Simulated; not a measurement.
# Timings for YPdAl: PBE and r²SCAN

The system is a crystal of composition YPdAl. A relaxation of cell and atoms at the r²SCAN level (9 atoms, 6×6×10 k mesh) finished in 5.6 min, on 1 thread of a virtual AMD Turin (Zen 5). Every run below took under ten minutes.

Starting cell: 9 atoms, space group P-62m, edges of 7.148, 7.148 and 4.041 Å, angles of 90°, 90° and 120°, 19.87 Å³ per atom. Relaxations of cell and atoms, run with an electronic-structure code. Settings: no spin polarisation.

| Method | Basis | k mesh | Relaxed volume (Å³/atom) | Gap (eV) | Wall time | Hardware |
| --- | --- | --- | --- | --- | --- | --- |
| PBE | PAW, 420 eV | 3×3×4 | 20.11 | none | 50 s | 1 thread, Arm Neoverse V1 |
| r²SCAN | PAW, 500 eV | 6×6×10 | 19.86 | none | 5.6 min | 1 thread, virtual AMD Turin (Zen 5) |

No cost ratio is given, since the runs differ in hardware and settings.

The r²SCAN run was launched with `dft run input.yaml --threads 1 --pin off --max-ram 3072MiB --backend cpu --events-out ev --progress --plain --runs-dir out`.

Times are wall-clock times, each measured once on a shared host, where other jobs can slow it. The times of the program are those of a development build of December 2026. Results belong to these settings; their convergence is not shown here.
